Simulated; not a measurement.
# How long does r²SCAN take for C2H6BClMg?

C2H6BClMg has 11 atoms, and is taken here as neutral and with spin multiplicity 1. A run at the r²SCAN-D4/def2-SVP level (108 basis functions) needed 2.7 s, on 2 threads of an Arm Neoverse V1. Every run below took under ten seconds.

Neighbour distances include: Mg–Cl 2.26 Å, B–Cl 1.87 Å, Mg–C 2.31 Å, Mg–B 2.27 Å. Single points, run with an electronic-structure code. Each one ran with 2 threads of an Arm Neoverse V1.
- r²SCAN-D4 (def2-SVP, 108 functions; no search from other starts): 2.7 s; energy −764.56592 hartree
- HF (STO-3G, 39 functions): 0.18 s; energy −754.43901 hartree

No cost ratio is given, since the runs differ in settings.

The r²SCAN-D4/def2-SVP run was launched with `dft run input.yaml --threads 2 --pin off --max-ram 4350MiB --events-out events.jsonl --progress --plain --runs-dir runs`.

Each time is the wall time of a single run on a host shared with other jobs, which makes it rough. The program was a development build of December 2026, and later builds may differ in speed. Unless noted, its times include a search for a lower state from other starts. Results belong to these settings; their convergence is not shown here.
